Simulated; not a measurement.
# How long does CCSD(T) take for CH5GaMgSe?

CH5GaMgSe has 9 atoms, and is taken here as neutral and with spin multiplicity 1. A run at the CCSD(T)/def2-SVP level (121 basis functions) finished in 23 s, on 2 threads of an Arm Neoverse V2. Every run below took under a minute.

Neighbour distances include: Ga–Se 2.75 Å, Mg–Se 2.62 Å, Mg–Ga 3.16 Å, Mg–C 2.09 Å. Single points, computed with an electronic-structure code. Hardware for each run: 2 threads of an Arm Neoverse V2.

| Method | Basis | Energy (hartree) | Correlation energy (hartree) | HOMO–LUMO gap (eV) | Dipole (D) | Wall time | Notes |
| --- | --- | --- | --- | --- | --- | --- | --- |
| PBE0 | def2-TZVPD (228 functions) | −4566.96205 | – | 4.18 | 1.44 | 10 s | also forces |
| MP2 | def2-TZVPP (229 functions) | −4564.41480 | −0.87984 | – | – | 6.9 s | 20 frozen orbitals |
| CCSD(T) | def2-SVP (121 functions) | −4563.55460 | −0.68476 | – | – | 23 s | 20 frozen orbitals |

No ratio to PBE0/def2-TZVPD is drawn for MP2/def2-TZVPP or CCSD(T)/def2-SVP, since the runs differ in settings.

The CCSD(T)/def2-SVP run was launched with `dft run input.yaml --threads 2 --pin off --max-ram 4350MiB --events-out events.jsonl --progress --plain --runs-dir runs`.

Times are wall-clock times, each measured once on a shared host, where other jobs can slow it. The times of the program are those of a development build of December 2026. Unless noted, its times include a search for a lower state from other starts. The results hold for the settings shown, and need not be converged.
